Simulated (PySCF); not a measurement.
# LrCl2 at 2 levels of theory: results, times and hardware

LrCl2 has 3 atoms, and is taken here with a charge of +1 and with spin multiplicity 1. A run at the r²SCAN level (123 basis functions) took 20 s in PySCF, on 2 threads of an Intel Xeon Platinum 8259CL (Cascade Lake), building on an earlier run.

Neighbour distances: Lr–Cl 2.34 Å. Single points with forces, run with PySCF 2.14.0. Settings: Lr Stuttgart RSC 1997 with ECP60, Cl def2-SVP (123 functions); density fitting; started from an earlier run. Each one ran with 2 threads of an Intel Xeon Platinum 8259CL (Cascade Lake).

| Method | Energy (hartree) | HOMO–LUMO gap (eV) | Wall time |
| --- | --- | --- | --- |
| M06-L | −1928.21649 | 4.27 | 20 s |
| r²SCAN | −1928.17142 | 3.82 | 20 s |

No ratio is drawn from the two times, because of a start from an earlier run.

The r²SCAN run was launched with `OMP_NUM_THREADS=2 python run.py`.

Each time is the wall time of a single run on a shared host, where other jobs can slow it. The results hold for the settings shown, and need not be converged.
